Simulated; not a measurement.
Timings for H2Cl2: PBE, CCSD(T) and more

H2Cl2 (SMILES Cl.Cl) has 4 atoms, and is taken here as neutral and with spin multiplicity 1. A run at the CCSD(T)/6-31G* level (42 basis functions) needed 0.65 s, on 1 thread of an Intel Xeon at 2.7 GHz. Every run below took under ten seconds.

Neighbour distances: Cl–H 1.28 Å. No bond of normal length joins HCl and HCl, which come within 2.29 Å. Single points, run with an electronic-structure code. Settings: 6-31G* (42 functions). Each run used 1 thread of an Intel Xeon at 2.7 GHz.

Method     Energy (hartree)  Correlation energy (hartree)  Wall time  Notes
PBE-D4     −921.17718        –                             0.55 s
SVWN5      −918.56249        –                             0.39 s
B97M-V     −921.32307        –                             2.7 s
r²SCAN-D4  −921.49574        –                             1.7 s
HF         −920.11792        –                             0.43 s
B3LYP-D4   −921.59509        –                             0.65 s
PBE0-D4    −921.25503        –                             0.59 s
ωB97M-V    −921.50367        –                             2.5 s
B2PLYP     −921.25130        –                             1.2 s      10 frozen orbitals
MP2        −920.38556        −0.26765                      0.41 s     10 frozen orbitals
RPA@PBE    −920.55047        −0.44512                      0.96 s     10 frozen orbitals
CCSD(T)    −920.42344        −0.30553                      0.65 s     10 frozen orbitals

At the same numerical settings on the same kind of machine, ωB97M-V took about as long as B97M-V, and B2PLYP about 0.44 times as long. A ratio under one can come from fewer iterations or a quieter host. No ratio to B97M-V is drawn for the other higher levels, because of different settings or a very short run. MP2 gives 88 % of the correlation energy of CCSD(T).

The CCSD(T) run was launched with:
    dft run run.yaml --threads 1 --pin off --max-ram 2610MiB --events-out events.jsonl --progress --plain --runs-dir runs

Each time is the wall time of a single run on a shared host, where other jobs can slow it. The program was a development build of December 2026, and later builds may differ in speed. Unless noted, its times include a search for a lower state from other starts. Results belong to these settings; their convergence is not shown here.
